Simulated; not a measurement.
# SnH4O: results and run times by method

SnH4O has 6 atoms, and is taken here with a charge of −1 and with spin multiplicity 2. A run at the CCSD(T)/def2-TZVPD level (132 basis functions) took 78 s, on 4 threads of an Intel Xeon at 2.5 GHz, building on an earlier run. Every run below took under five minutes.

Neighbour distances: Sn–O 1.97 Å, Sn–H 1.70 to 1.71 Å, O–H 0.96 Å. Single points, computed with an electronic-structure code. Settings: def2-TZVPD (132 functions); unrestricted; core potential. Each one ran with 4 threads of an Intel Xeon at 2.5 GHz.

| Method | Energy (hartree) | Correlation energy (hartree) | Wall time | Notes |
| --- | --- | --- | --- | --- |
| PBE-D4 | −291.84334 | – | 6.0 s | no search from other starts; started from an earlier run |
| r²SCAN-D4 | −291.96963 | – | 9.1 s | no search from other starts; started from an earlier run |
| PBE0-D4 | −291.85052 | – | 11 s |  |
| CCSD(T) | −291.14476 | −0.62721 | 78 s | 5 frozen orbitals; no search from other starts; started from an earlier run |

No ratio to PBE-D4 is drawn for r²SCAN-D4, PBE0-D4 or CCSD(T), because of different settings or a start from an earlier run. The highest filled level lies above zero in at least one run, where the extra charge is then held only by the finite basis.

The CCSD(T) run was launched with `dft run in.yaml --threads 4 --pin off --events-out ev --progress --plain --max-ram 3916MiB`.

Each time is the wall time of a single run on a shared host, where other jobs can slow it. The times of the program are those of a development build of December 2026. Unless noted, its times include a search for a lower state from other starts. Results belong to these settings; their convergence is not shown here.
